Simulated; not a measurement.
# C3H8N2Si2 at 2 levels of theory: results, times and hardware

C3H8N2Si2 has 15 atoms, and is taken here as neutral and with spin multiplicity 1. A run at the r²SCAN-D4/def2-SVP level (146 basis functions) finished in 2.1 s, on 4 threads of an Arm Neoverse V1. Every run below took under ten seconds.

Neighbour distances include: Si–Si 2.61 Å, Si–N 1.74 Å, C–N 1.44 Å, C–C 1.20 to 1.46 Å. Single points, computed with an electronic-structure code. Each run used 4 threads of an Arm Neoverse V1.
- r²SCAN-D4 (def2-SVP, 146 functions; no search from other starts): 2.1 s; energy −807.06588 hartree
- HF (STO-3G, 51 functions): 0.20 s; energy −795.52590 hartree

No ratio is drawn from the two times, since the runs differ in settings.

The r²SCAN-D4/def2-SVP run was launched with `dft run input.yaml --threads 4 --pin off --max-ram 7830MiB --events-out events.jsonl --progress --plain --runs-dir runs`.

Each time is the wall time of a single run on a shared host, where other jobs can slow it. The program was a development build of December 2026, and later builds may differ in speed. Unless noted, its times include a search for a lower state from other starts. The results hold for the settings shown, and need not be converged.
